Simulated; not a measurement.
# Timings for C7H7Br: HF and r²SCAN

C7H7Br (SMILES C=CC1(Br)C=CC=C1) has 15 atoms, and is taken here as neutral and with spin multiplicity 1. A run at the r²SCAN-D4/def2-SVP level (165 basis functions) finished in 9.0 s, on 2 threads of an Intel Xeon at 2.5 GHz (Skylake/Cascade Lake). Every run below took under ten seconds.

Neighbour distances: C–Br 2.01 Å, C–C 1.32 to 1.50 Å, C–H 1.07 to 1.08 Å. Single points, computed with an electronic-structure code. Each run used 2 threads of an Intel Xeon at 2.5 GHz (Skylake/Cascade Lake).
- r²SCAN-D4 (def2-SVP, 165 functions; no search from other starts): 9.0 s; energy −2844.36568 hartree, HOMO–LUMO gap 3.03 eV
- HF (STO-3G, 60 functions): 1.5 s; energy −2810.47365 hartree

No ratio is drawn from the two times, since the runs differ in settings.

The r²SCAN-D4/def2-SVP run was launched with `dft run input.yaml --threads 2 --pin off --max-ram 5220MiB --events-out events.jsonl --progress --plain --runs-dir runs`.

Each time is the wall time of a single run on a host shared with other jobs, which makes it rough. The program was a development build of December 2026, and later builds may differ in speed. Unless noted, its times include a search for a lower state from other starts. The results hold for the settings shown, and need not be converged.
